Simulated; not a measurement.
# Timings for InH12O6: PBE, PBE0 and more

InH12O6 has 19 atoms, and is taken here with a charge of +3 and with spin multiplicity 3, which need not be its ground state. A run at the PBE0-D4/def2-TZVP level (308 basis functions) needed 12 s, on 4 threads of an Intel Xeon 6975P-C (Granite Rapids).

Neighbour distances: In–O 2.22 Å, O–H 0.99 Å. Single points, computed with an electronic-structure code. Settings: def2-TZVP (308 functions); unrestricted; no search from other starts; core potential. Hardware for each run: 4 threads of an Intel Xeon 6975P-C (Granite Rapids).

| Method | Energy (hartree) | Wall time | Notes |
| --- | --- | --- | --- |
| PBE-D4 | −647.20902 | 4.2 s | started from an earlier run |
| r²SCAN-D4 | −647.52497 | 7.0 s | started from an earlier run |
| PBE0-D4 | −647.16805 | 12 s |  |

No ratio to PBE-D4 is drawn for r²SCAN-D4 or PBE0-D4, because of different settings or a start from an earlier run.

The PBE0-D4 run was launched with `dft run in.yaml --threads 4 --pin off --events-out ev --progress --plain --max-ram 8704MiB`.

Each time is the wall time of a single run on a host shared with other jobs, which makes it rough. The times of the program are those of a development build of December 2026. The results hold for the settings shown, and need not be converged.
